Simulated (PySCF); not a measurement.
# Timings for NdH2OCl3: BP86, B3LYP and more

NdH2OCl3 has 7 atoms, and is taken here as neutral and with spin multiplicity 1. A run at the B3LYP level (111 basis functions) finished in 6.7 s in PySCF, on 2 threads of an Arm Neoverse V1, building on an earlier run.

Neighbour distances: Nd–Cl 2.56 to 2.58 Å, Nd–O 2.44 Å, O–H 0.97 Å. Single points with forces, computed with PySCF 2.14.0. Settings: Nd lcecp-1-SVP with ECP49, Cl def2-SVP, O def2-SVP, H def2-SVP (111 functions); density fitting; 3 f electrons in the core, outside the multiplicity; started from an earlier run. Each one ran with 2 threads of an Arm Neoverse V1.
- BP86: 6.7 s; energy −1490.95862 hartree, HOMO–LUMO gap 4.70 eV, dipole 4.94 D
- B3LYP: 6.7 s; energy −1490.82275 hartree, HOMO–LUMO gap 6.12 eV, dipole 4.98 D
- PBE0: 6.3 s; energy −1490.22853 hartree, HOMO–LUMO gap 6.74 eV, dipole 5.01 D
- TPSSh: 8.9 s; energy −1490.81268 hartree, HOMO–LUMO gap 5.79 eV, dipole 5.00 D

No ratio to BP86 is drawn for B3LYP, PBE0 or TPSSh, because of a start from an earlier run.

The B3LYP run was launched with `OMP_NUM_THREADS=2 python run.py`.

Each time is the wall time of a single run on a host shared with other jobs, which makes it rough. The results hold for the settings shown, and need not be converged.
